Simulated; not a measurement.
# What r²SCAN and PBE0 cost for C3H7BO2

C3H7BO2 (SMILES BC1OCC1O) has 13 atoms, and is taken here as neutral and with spin multiplicity 3, which need not be its ground state. A run at the PBE0/def2-SVPD level (182 basis functions) needed 7.2 s, on 2 threads of an Intel Xeon 6975P-C (Granite Rapids).

Neighbour distances include: C–O 1.41 to 1.45 Å, C–C 1.54 to 1.55 Å, B–C 1.57 Å, O–H 0.97 Å. Single point, run with an electronic-structure code. Settings: def2-SVPD (182 functions); unrestricted. PBE0 took 7.2 s on 2 threads of an Intel Xeon 6975P-C (Granite Rapids). Result: energy −293.05492 hartree.

Another geometry was used too. Neighbour distances include: C–O 1.40 to 1.45 Å, C–C 1.54 to 1.55 Å, B–C 1.57 Å, O–H 0.96 Å. Single point, run with an electronic-structure code. Settings: def2-SVP (119 functions); unrestricted; no search from other starts. r²SCAN-D4 took 2.0 s on 2 threads of an Intel Xeon 6975P-C (Granite Rapids). Result: energy −293.21197 hartree.

The PBE0/def2-SVPD run was launched with `dft run input.yaml --threads 2 --pin off --max-ram 5220MiB --events-out events.jsonl --progress --plain --runs-dir runs`.

Times are wall-clock times, each measured once on a host shared with other jobs, which makes it rough. The times of the program are those of a development build of December 2026. Unless noted, its times include a search for a lower state from other starts. Results belong to these settings; their convergence is not shown here.
